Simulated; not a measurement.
# The cost of calculations on Lu3Ga2

The system is a periodic cell of composition Lu3Ga2. A relaxation of cell and atoms at the r²SCAN level (40 atoms, 4×4×4 k mesh) finished in 17 min, on 8 threads of an Arm Neoverse V2.

Starting cell: 40 atoms, space group I4/mcm, edges of 10.745 Å, angles of 116.7°, 116.7° and 95.9°, 22.91 Å³ per atom. Relaxations of cell and atoms, run with an electronic-structure code. Settings: a 4×4×4 k mesh; no spin polarisation.
- PBE (plane waves to 420 eV with PAW): 13 min on 8 threads of an Arm Neoverse V1; relaxed volume 23.41 Å³/atom, no gap
- r²SCAN (plane waves to 500 eV with PAW): 17 min on 8 threads of an Arm Neoverse V2; relaxed volume 22.93 Å³/atom, no gap

No cost ratio is given, since the runs differ in hardware and settings.

The r²SCAN run was launched with `dft run input.yaml --threads 8 --pin off --max-ram 20480MiB --backend cpu --events-out ev --progress --plain --runs-dir out`.

Each time is the wall time of a single run on a shared host, where other jobs can slow it. The program was a development build of December 2026, and later builds may differ in speed. Results belong to these settings; their convergence is not shown here.
